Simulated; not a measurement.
# What r²SCAN and CCSD(T) cost for C3H11BSe

C3H11BSe (SMILES C[BH2-][Se+](C)C) has 16 atoms, and is taken here as neutral and with spin multiplicity 1. A run at the CCSD(T)/def2-SVP level (143 basis functions) took 44 s, on 2 threads of an Arm Neoverse V2. Every run below took under a minute.

Neighbour distances include: C–Se 1.93 Å, B–Se 2.11 Å, B–C 1.60 Å, C–H 1.10 Å. Single points, computed with an electronic-structure code. Each one ran with 2 threads of an Arm Neoverse V2.

| Method | Basis | Energy (hartree) | Correlation energy (hartree) | Wall time | Notes |
| --- | --- | --- | --- | --- | --- |
| MP2 | def2-TZVPP (326 functions) | −2545.52349 | −0.95750 | 12 s | 13 frozen orbitals |
| CCSD(T) | def2-SVP (143 functions) | −2544.99268 | −0.88456 | 44 s | 13 frozen orbitals |

No cost ratio is given, since the runs differ in settings.

Another geometry was used too. Neighbour distances include: C–Se 1.95 Å, B–Se 2.17 Å, B–C 1.61 Å, C–H 1.09 Å. Single point, run with an electronic-structure code. Settings: def2-SVP (143 functions); no search from other starts. r²SCAN-D4 took 2.8 s on 2 threads of an Arm Neoverse V2. Result: energy −2546.82720 hartree, HOMO–LUMO gap 5.84 eV.

The CCSD(T)/def2-SVP run was launched with `dft run input.yaml --threads 2 --pin off --max-ram 6090MiB --events-out events.jsonl --progress --plain --runs-dir runs`.

Each time is the wall time of a single run on a host shared with other jobs, which makes it rough. The program was a development build of December 2026, and later builds may differ in speed. Unless noted, its times include a search for a lower state from other starts. The results hold for the settings shown, and need not be converged.
